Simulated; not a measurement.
# How long does CCSD(T) take for CH3NSSe?

CH3NSSe (SMILES NC(=S)[SeH]) has 7 atoms, and is taken here as neutral and with spin multiplicity 1. A run at the CCSD(T)/def2-TZVPP level (194 basis functions) took 2.1 min, on 2 threads of an Arm Neoverse V1. Every run below took under five minutes.

Neighbour distances include: C–Se 1.92 Å, C–S 1.63 Å, C–N 1.34 Å, Se–H 1.46 Å. Single points, run with an electronic-structure code. Each one ran with 2 threads of an Arm Neoverse V1.

| Method | Basis | Energy (hartree) | Correlation energy (hartree) | HOMO–LUMO gap (eV) | Dipole (D) | Wall time | Notes |
| --- | --- | --- | --- | --- | --- | --- | --- |
| LDA | def2-TZVPP (194 functions) | −2888.87078 | – | 3.25 | – | 1.6 s |  |
| revPBE-D4 | def2-TZVPP (194 functions) | −2894.18565 | – | 3.32 | – | 2.8 s |  |
| B97M-V | def2-TZVPP (194 functions) | −2893.91081 | – | 3.79 | – | 13 s |  |
| r²SCAN-D4 | def2-TZVPP (194 functions) | −2894.37151 | – | 3.67 | 3.31 | 7.5 s | also forces |
| BHLYP-D4 | def2-TZVPP (194 functions) | −2894.38830 | – | 7.36 | – | 4.6 s |  |
| HSE06-D4 | def2-TZVPP (194 functions) | −2893.92289 | – | 4.54 | – | 4.8 s |  |
| PBE0-D4 | def2-TZVPP (194 functions) | −2893.93211 | – | 5.31 | – | 4.3 s |  |
| PBE-QIDH | def2-TZVPP (194 functions) | −2893.50589 | – | – | – | 8.0 s | 16 frozen orbitals |
| MP2 | def2-QZVPP (363 functions) | −2892.70119 | −1.16009 | – | – | 27 s | 16 frozen orbitals |
| RPA@PBE | def2-TZVPP (194 functions) | −2892.70285 | −1.28118 | – | – | 6.5 s | 16 frozen orbitals |
| CCSD(T) | def2-TZVPP (194 functions) | −2892.35719 | −0.87903 | – | – | 2.1 min | 16 frozen orbitals |

With matching settings and hardware, PBE-QIDH/def2-TZVPP took about 4.9 times as long as LDA/def2-TZVPP, RPA@PBE/def2-TZVPP about 3.9 times and CCSD(T)/def2-TZVPP about 75 times. No ratio to LDA/def2-TZVPP is drawn for r²SCAN-D4/def2-TZVPP or MP2/def2-QZVPP, since the runs differ in settings.

The CCSD(T)/def2-TZVPP run was launched with `dft run in.yaml --threads 2 --pin off --events-out ev --progress --plain --max-ram 4352MiB`.

Each time is the wall time of a single run on a shared host, where other jobs can slow it. The program was a development build of December 2026, and later builds may differ in speed. Unless noted, its times include a search for a lower state from other starts. The results hold for the settings shown, and need not be converged.
